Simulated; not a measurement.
CH6InSi: results and run times by method

CH6InSi (SMILES [CH3][In+][SiH3]) has 9 atoms, and is taken here with a charge of +1 and with spin multiplicity 3, which need not be its ground state. A run at the PBE0/def2-TZVPD level (190 basis functions) needed 3.4 min, on 2 threads of an Intel Xeon Platinum 8259CL (Cascade Lake). Every run below took under five minutes.

Neighbour distances: In–Si 2.62 Å, In–C 2.15 Å, Si–H 1.48 Å, C–H 1.10 Å. Single point, run with an electronic-structure code. Settings: def2-TZVPD (190 functions); unrestricted; core potential. PBE0 took 3.4 min on 2 threads of an Intel Xeon Platinum 8259CL (Cascade Lake). Result: energy −520.79130 hartree.

Another geometry was used too. Neighbour distances: In–Si 2.79 Å, In–C 2.31 Å, Si–H 1.47 to 1.48 Å, C–H 1.09 Å. Single point, run with an electronic-structure code. Settings: def2-SVP (88 functions); unrestricted; no search from other starts; core potential. r²SCAN-D4 took 4.8 s on 2 threads of an Intel Xeon Platinum 8259CL (Cascade Lake). Result: energy −520.84567 hartree.

The PBE0/def2-TZVPD run was launched with:
    dft run input.yaml --threads 2 --pin off --max-ram 4350MiB --events-out events.jsonl --progress --plain --runs-dir runs

Times are wall-clock times, each measured once on a host shared with other jobs, which makes it rough. The times of the program are those of a development build of December 2026. Unless noted, its times include a search for a lower state from other starts. The results hold for the settings shown, and need not be converged.
